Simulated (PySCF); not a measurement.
# C8H8F2O at 2 levels of theory: results, times and hardware

C8H8F2O (SMILES C=C1C=C(COC)C(F)=C1F) has 19 atoms, and is taken here as neutral and with spin multiplicity 1. An NMR calculation at the PBE0/pcSseg-1 level (227 basis functions) needed 28 s in PySCF, on 2 threads of an Intel Xeon 6975P-C (Granite Rapids). Every run below took under five minutes.

Neighbour distances: C–F 1.32 Å, C–O 1.39 Å, C–C 1.34 to 1.48 Å, C–H 1.09 to 1.11 Å. NMR calculations, run with PySCF 2.14.0 (with in-house routines). Settings: density fitting. Hardware for each run: 2 threads of an Intel Xeon 6975P-C (Granite Rapids).

| Method | Basis | Mean C shielding (ppm) | Mean H shielding (ppm) | HOMO–LUMO gap (eV) | Wall time | Notes |
| --- | --- | --- | --- | --- | --- | --- |
| PBE0 | pcSseg-1 (227 functions) | 65.6 | 26.72 | 4.25 | 28 s | also field gradients, a triplet excitation and fields on a grid |
| mPW1PW91 | pcSseg-2 (508 functions) | 61.0 | 26.73 | 4.25 | 1.7 min |  |

No ratio is drawn from the two times, since the runs differ in settings.

Times are wall-clock times, each measured once on a shared host, where other jobs can slow it. Results belong to these settings; their convergence is not shown here.
